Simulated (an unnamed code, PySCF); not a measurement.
How long does CCSD(T) take for C3H2BrNSe?

C3H2BrNSe (SMILES Brc1cc[se]n1) has 8 atoms, and is taken here as neutral and with spin multiplicity 1. A run at the CCSD(T)/def2-SVP level (130 basis functions) needed 52 s in the unnamed code, on 2 threads of an Intel Xeon at 2.7 GHz.

Neighbour distances include: C–Br 1.90 Å, N–Se 1.82 Å, C–Se 1.86 Å, C–N 1.30 Å. Single points, computed with the unnamed code. Hardware for each run: 2 threads of an Intel Xeon at 2.7 GHz.

Method   Basis                       Energy (hartree)  Correlation energy (hartree)  Wall time  Notes
MP2      def2-TZVPP (248 functions)  −5142.72105       −1.22273                      23 s       22 frozen orbitals
CCSD(T)  def2-SVP (130 functions)    −5141.75664       −1.07191                      52 s       22 frozen orbitals

No cost ratio is given, since the runs differ in settings.

Another geometry was used too. Neighbour distances include: C–Br 1.88 Å, N–Se 1.77 Å, C–Se 1.85 Å, C–N 1.30 Å. TDDFT calculation with polarisability, computed with PySCF 2.14.0 (with in-house routines). Settings: def2-SVPD (178 functions); density fitting; PBE0 (6 singlets and 2 triplets). Result: lowest singlet excitation 4.88 eV, HOMO–LUMO gap 5.74 eV.

Neighbour distances include: C–Br 1.88 Å, N–Se 1.77 Å, C–Se 1.85 Å, C–N 1.30 Å. Single point, run with the unnamed code. Settings: def2-SVP (130 functions); no search from other starts. r²SCAN-D4 took 3.6 s on 2 threads of an Intel Xeon at 2.7 GHz. Result: energy −5145.11882 hartree.

The CCSD(T)/def2-SVP run was launched with:
    dft run input.yaml --threads 2 --pin off --max-ram 4350MiB --events-out events.jsonl --progress --plain --runs-dir runs

Each time is the wall time of a single run on a shared host, where other jobs can slow it. The unnamed code was a development build of December 2026, and later builds may differ in speed. Unless noted, its times include a search for a lower state from other starts. Results belong to these settings; their convergence is not shown here.
